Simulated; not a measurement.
# NaGdS2: results and run times by method

The system is a crystal of composition NaGdS2. A run at the HSE06 level (4 atoms, 6×6×6 k mesh) took 4.9 min, on one NVIDIA H100 GPU and 2 threads of an AMD EPYC 7R13 (Zen 3). Every run below took under ten minutes.

Cell: 4 atoms, space group R-3m, edges of 7.020 Å, angles of 33.2°, 23.11 Å³ per atom. Single points with forces, stress and bands on a path, computed with an electronic-structure code. Settings: spin-polarised.
- LDA (all-electron LAPW; 8×8×8 mesh): 21 s on 4 threads of an Intel Xeon 6975P-C (Granite Rapids); gap 1.57 eV, pressure −3.6 GPa, largest force 0.280 eV/Å, net moment 7.00 μB
- PBEsol (all-electron LAPW; 8×8×8 mesh): 19 s on 4 threads of an Intel Xeon 6975P-C (Granite Rapids); gap 1.73 eV, pressure −1.6 GPa, largest force 0.197 eV/Å, net moment 7.00 μB
- r²SCAN (plane waves to 500 eV with PAW; 8×8×8 mesh): 1.7 min on 2 threads of an Intel Xeon at 2.5 GHz (Skylake/Cascade Lake); gap 2.31 eV, pressure 0.3 GPa, largest force 0.029 eV/Å, net moment 7.00 μB
- HSE06 (plane waves to 420 eV with PAW; 6×6×6 mesh): 4.9 min on one NVIDIA H100 GPU and 2 threads of an AMD EPYC 7R13 (Zen 3); gap 2.87 eV, pressure 0.4 GPa, largest force 0.005 eV/Å, net moment 7.00 μB
- PBE0 (plane waves to 420 eV with PAW; 6×6×6 mesh): 4.9 min on one NVIDIA H100 GPU and 2 threads of an AMD EPYC 7R13 (Zen 3); gap 3.57 eV, pressure 0.4 GPa, largest force 0.001 eV/Å, net moment 7.00 μB

No ratio to LDA is drawn for r²SCAN, HSE06 or PBE0, since the runs differ in hardware and settings.

The r²SCAN run was launched with `dft run input.yaml --threads 2 --pin off --max-ram 5632MiB --backend cpu --events-out ev --progress --plain --runs-dir out`.

Each time is the wall time of a single run on a host shared with other jobs, which makes it rough. Other jobs may have used the GPU too. The program was a development build of December 2026, and later builds may differ in speed. With spin, its times can include a search for a lower state. Gaps are read on the k mesh, which can miss the band edges. Some runs may not have reached the lowest state. The results hold for the settings shown, and need not be converged.
